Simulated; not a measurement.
Na2Cl: results and run times by method

Na2Cl has 3 atoms, and is taken here as neutral and with spin multiplicity 2. A run at the CCSD(T)/def2-TZVPP level (106 basis functions) needed 7.0 s, on 4 threads of an Arm Neoverse V1, building on an earlier run. Every run below took under ten seconds.

Neighbour distances: Na–Cl 2.53 Å, Na–Na 3.24 Å. Single points, computed with an electronic-structure code. Settings: unrestricted. Hardware for each run: 4 threads of an Arm Neoverse V1.

Method     Basis                       Energy (hartree)  Correlation energy (hartree)  Dipole (D)  Wall time  Notes
PBE-D4     def2-TZVP (101 functions)   −784.46433        –                             –           1.2 s      no search from other starts; started from an earlier run
revPBE-D4  def2-TZVP (101 functions)   −784.71942        –                             –           1.1 s      no search from other starts; started from an earlier run
B97M-V     def2-TZVP (101 functions)   −784.68595        –                             –           5.5 s      no search from other starts; started from an earlier run
r²SCAN     def2-mTZVPP (55 functions)  −784.78733        –                             2.50        2.1 s      no search from other starts; also forces
HF         STO-3G (27 functions)       −774.19586        –                             –           0.10 s     no search from other starts
BHLYP-D4   def2-TZVP (101 functions)   −784.87055        –                             –           1.5 s      no search from other starts; started from an earlier run
PBE0-D4    def2-TZVP (101 functions)   −784.53089        –                             –           1.6 s      started from an earlier run
B2PLYP     def2-TZVP (101 functions)   −784.61476        –                             –           2.1 s      7 frozen orbitals; no search from other starts; started from an earlier run
MP2        def2-TZVP (101 functions)   −783.84596        −0.52759                      –           0.65 s     7 frozen orbitals; no search from other starts; started from an earlier run
RPA@PBE    def2-TZVP (101 functions)   −784.12619        −0.82938                      –           1.8 s      7 frozen orbitals; no search from other starts; started from an earlier run
CCSD(T)    def2-TZVPP (106 functions)  −783.88902        −0.57061                      –           7.0 s      7 frozen orbitals; no search from other starts; started from an earlier run

No ratio to PBE-D4/def2-TZVP is drawn for the higher levels, because of different settings or a start from an earlier run.

The CCSD(T)/def2-TZVPP run was launched with:
    dft run in.yaml --threads 4 --pin off --events-out ev --progress --plain --max-ram 3916MiB

Each time is the wall time of a single run on a host shared with other jobs, which makes it rough. The times of the program are those of a development build of December 2026. Unless noted, its times include a search for a lower state from other starts. The results hold for the settings shown, and need not be converged.
